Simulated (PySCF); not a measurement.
# C5H10N2O: results and run times by method

C5H10N2O (SMILES CN1CCN(C)C1=O) has 18 atoms, and is taken here as neutral and with spin multiplicity 1. An NMR calculation at the PBE0/pcSseg-2 level (428 basis functions) finished in 57 s in PySCF, on 2 threads of an AMD EPYC 7R13 (Zen 3). Every run below took under five minutes.

Neighbour distances: C–O 1.21 Å, C–N 1.38 to 1.44 Å, C–C 1.53 Å, C–H 1.09 to 1.10 Å. NMR calculations, run with PySCF 2.14.0 (with in-house routines). Settings: pcSseg-2 (428 functions); density fitting. Each run used 2 threads of an AMD EPYC 7R13 (Zen 3).
- KT3: 63 s; mean C shielding 118.8 ppm, mean H shielding 28.68 ppm, HOMO–LUMO gap 5.05 eV
- B97-2: 50 s; mean C shielding 119.3 ppm, mean H shielding 28.74 ppm, HOMO–LUMO gap 6.87 eV
- PBE0 (also field gradients and fields on a grid): 57 s; mean C shielding 119.5 ppm, mean H shielding 28.63 ppm, HOMO–LUMO gap 7.07 eV
- ωB97X-D: 63 s; mean C shielding 119.2 ppm, mean H shielding 28.75 ppm, HOMO–LUMO gap 10.61 eV

With matching settings and hardware, ωB97X-D took about as long as KT3. No ratio to KT3 is drawn for PBE0, since the runs differ in settings.

Times are wall-clock times, each measured once on a host shared with other jobs, which makes it rough. The results hold for the settings shown, and need not be converged.
